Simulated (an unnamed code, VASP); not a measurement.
# Ba2ZrS4 at 2 levels of theory: results, times and hardware

The system is a crystal of composition Ba2ZrS4. A relaxation of cell and atoms at the r²SCAN+rVV10 level (7 atoms, 4×4×6 k mesh) took 94 min in VASP, with 1 MPI rank on an AMD EPYC (Zen 5).

Starting cell: 7 atoms, space group Cmmm, edges of 7.564, 7.564 and 3.984 Å, angles of 90°, 90° and 104.8°, 31.49 Å³ per atom. Relaxation of cell and atoms, run with VASP 6.6.1. Settings: plane waves to 550 eV with PAW (Ba_sv, S, Zr_sv); a 4×4×6 k mesh; no spin polarisation. r²SCAN+rVV10 took 94 min with 1 MPI rank on an AMD EPYC (Zen 5). Result: relaxed volume 32.80 Å³/atom, gap 1.89 eV.

The time of r²SCAN+rVV10 includes a first relaxation with PBE, which took 16 min.

Starting cell: 14 atoms, space group P1, edges of 7.507, 7.569 and 7.992 Å, angles of 88.9°, 90.4° and 104.6°, 31.38 Å³ per atom. Relaxation of cell and atoms, computed with the unnamed code. Further output: fields on a grid. Settings: plane waves to 420 eV with PAW; a 2×2×2 k mesh; no spin polarisation; PBEsol on one NVIDIA H100 GPU and 2 threads of an AMD EPYC 7R13 (Zen 3). Result: relaxed volume 31.52 Å³/atom, gap 1.53 eV.

Each step of the r²SCAN+rVV10 run was launched with `mpirun -np 1 vasp_std > vasp.out`.

Each time is the wall time of a single run on a host shared with other jobs, which makes it rough. The unnamed code was a development build of December 2026. Gaps are read on the k mesh, which can miss the band edges. The results hold for the settings shown, and need not be converged.
